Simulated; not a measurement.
# C2Ga: results and run times by method

C2Ga has 3 atoms, and is taken here as neutral and with spin multiplicity 4, which need not be its ground state. A run at the CCSDT(Q)/cc-pVDZ level (55 basis functions) needed 44 s, on 1 thread of an Intel Xeon Platinum 8488C (Sapphire Rapids).

Neighbour distances: Ga–C 1.97 Å, C–C 1.24 Å. Single points, computed with an electronic-structure code.

| Method | Basis | Energy (hartree) | Correlation energy (hartree) | Wall time | Hardware | Notes |
| --- | --- | --- | --- | --- | --- | --- |
| PBE | cc-pVDZ (55 functions) | −2000.35402 | – | 9.5 s | 1 thread, Intel Xeon Platinum 8488C (Sapphire Rapids) | unrestricted |
| B97M-V | cc-pVDZ (55 functions) | −2000.37140 | – | 37 s | 1 thread, Intel Xeon Platinum 8488C (Sapphire Rapids) | unrestricted |
| r²SCAN | cc-pVDZ (55 functions) | −2000.69150 | – | 13 s | 1 thread, Intel Xeon Platinum 8488C (Sapphire Rapids) | unrestricted |
| HF | cc-pVDZ (55 functions) | −1998.73705 | – | 6.5 s | 1 thread, Intel Xeon Platinum 8488C (Sapphire Rapids) | unrestricted |
| B3LYP | cc-pVDZ (55 functions) | −2000.78988 | – | 6.0 s | 1 thread, Intel Xeon Platinum 8488C (Sapphire Rapids) | unrestricted |
| PBE0 | cc-pVDZ (55 functions) | −2000.39643 | – | 3.2 s | 1 thread, Intel Xeon Platinum 8488C (Sapphire Rapids) | unrestricted |
| ωB97M-V | cc-pVDZ (55 functions) | −2000.61289 | – | 8.5 s | 1 thread, Intel Xeon Platinum 8488C (Sapphire Rapids) | unrestricted |
| B2PLYP | cc-pVDZ (55 functions) | −2000.25178 | – | 10 s | 1 thread, Intel Xeon Platinum 8488C (Sapphire Rapids) | 16 frozen orbitals; unrestricted |
| MP2 | cc-pVDZ (55 functions) | −1998.95461 | −0.23447 | 13 s | 1 thread, Intel Xeon Platinum 8488C (Sapphire Rapids) | 11 frozen orbitals; restricted open-shell; also forces |
| RPA@PBE | cc-pVDZ (55 functions) | −1999.10257 | −0.42267 | 17 s | 1 thread, Intel Xeon Platinum 8488C (Sapphire Rapids) | 16 frozen orbitals; unrestricted |
| CCSD(T) | cc-pVDZ (55 functions) | −1998.99816 | −0.26111 | 21 s | 1 thread, Intel Xeon Platinum 8488C (Sapphire Rapids) | 16 frozen orbitals; unrestricted |
| CCSD(T) | def2-TZVPP (110 functions) | −1999.10267 | −0.33235 | 24 s | 1 × NVIDIA H100 + 2 threads, AMD EPYC 7R13 (Zen 3) | 16 frozen orbitals; restricted open-shell |
| CCSDT | cc-pVDZ (55 functions) | −1999.00049 | −0.26344 | 34 s | 1 thread, Intel Xeon Platinum 8488C (Sapphire Rapids) | 16 frozen orbitals; unrestricted |
| CCSDT(Q) | cc-pVDZ (55 functions) | −1999.00193 | −0.26487 | 44 s | 1 thread, Intel Xeon Platinum 8488C (Sapphire Rapids) | 16 frozen orbitals; unrestricted |

No ratio to PBE/cc-pVDZ is drawn for the higher levels, because of different hardware or settings or searches for a lower state. ⟨S²⟩ of the unrestricted determinant reaches 4.19, against 3.75 for a pure spin state. CCSDT(Q)/cc-pVDZ lies 3.77 millihartree below CCSD(T)/cc-pVDZ. The T1 diagnostic reaches 0.070, so coupled cluster is less dependable here than usual.

The CCSDT(Q)/cc-pVDZ run was launched with `dft run in.yaml --threads 1 --pin off --events-out ev --progress --plain --max-ram 2393MiB`.

Each time is the wall time of a single run on a host shared with other jobs, which makes it rough. Other jobs may have used the GPU too. The program was a development build of December 2026, and later builds may differ in speed. Unless noted, its times include a search for a lower state from other starts. The results hold for the settings shown, and need not be converged.
